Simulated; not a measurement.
# How long does HSE06 take for Ba2ScTaO6?

The system is a crystal of composition Ba2ScTaO6. A run at the HSE06 level (10 atoms, 4×4×4 k mesh) needed 1.7 min, on 4 threads of an Arm Neoverse V1. Every run below took under five minutes.

Cell: 10 atoms, space group Fm-3m, edges of 5.824 Å, angles of 60°, 13.97 Å³ per atom. Single points with forces, stress and bands on a path, run with an electronic-structure code. Settings: no spin polarisation. Each one ran with 4 threads of an Arm Neoverse V1.

| Method | Basis | k mesh | Gap (eV) | Pressure (GPa) | Largest force (eV/Å) | Wall time | Notes |
| --- | --- | --- | --- | --- | --- | --- | --- |
| PBE | PAW, 420 eV | 6×6×6 | 3.17 | 3.2 | 0.203 | 4.8 s |  |
| r²SCAN | PAW, 500 eV | 6×6×6 | 3.63 | 0.0 | 0.000 | 5.6 s |  |
| HSE06 | PAW, 420 eV | 4×4×4 | 4.68 | −1.0 | 0.090 | 1.7 min | also fields on a grid |
| PBE0 | PAW, 420 eV | 4×4×4 | 5.43 | −1.1 | 0.083 | 1.8 min | also fields on a grid |

No ratio to PBE is drawn for r²SCAN, HSE06 or PBE0, since the runs differ in settings.

Starting cell: 10 atoms, space group Fm-3m, edges of 5.861 Å, angles of 60°, 14.24 Å³ per atom. Relaxation of cell and atoms, computed with an electronic-structure code. Further output: fields on a grid. Settings: plane waves to 500 eV with PAW; a 6×6×6 k mesh; no spin polarisation. r²SCAN took 21 s on 4 threads of an Arm Neoverse V1. Result: relaxed volume 13.97 Å³/atom, gap 3.63 eV.

The HSE06 run was launched with `dft run input.yaml --threads 4 --pin off --max-ram 5529MiB --backend cpu --events-out ev --progress --plain --runs-dir out`.

Each time is the wall time of a single run on a shared host, where other jobs can slow it. The times of the program are those of a development build of December 2026. Gaps are read on the k mesh, which can miss the band edges. Results belong to these settings; their convergence is not shown here.
